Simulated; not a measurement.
# Timings for LiGeSiH3ClF: HF and r²SCAN

LiGeSiH3ClF has 8 atoms, and is taken here as neutral and with spin multiplicity 1. A run at the r²SCAN-D4/def2-SVP level (106 basis functions) took 2.5 s, on 2 threads of an Arm Neoverse V2.

Neighbour distances include: Ge–Cl 2.17 Å, Ge–Si 2.45 Å, Li–Ge 3.03 Å, Si–F 1.63 Å. No bond of normal length joins LiGeSiH2ClF and H, which come within 2.03 Å. Single points, computed with an electronic-structure code. Each one ran with 2 threads of an Arm Neoverse V2.
- r²SCAN-D4 (def2-SVP, 106 functions; no search from other starts): 2.5 s; energy −2935.16433 hartree
- HF (STO-3G, 49 functions): 0.22 s; energy −2899.02434 hartree

No ratio is drawn from the two times, since the runs differ in settings.

The r²SCAN-D4/def2-SVP run was launched with `dft run input.yaml --threads 2 --pin off --max-ram 4350MiB --events-out events.jsonl --progress --plain --runs-dir runs`.

Times are wall-clock times, each measured once on a shared host, where other jobs can slow it. The program was a development build of December 2026, and later builds may differ in speed. Unless noted, its times include a search for a lower state from other starts. Results belong to these settings; their convergence is not shown here.
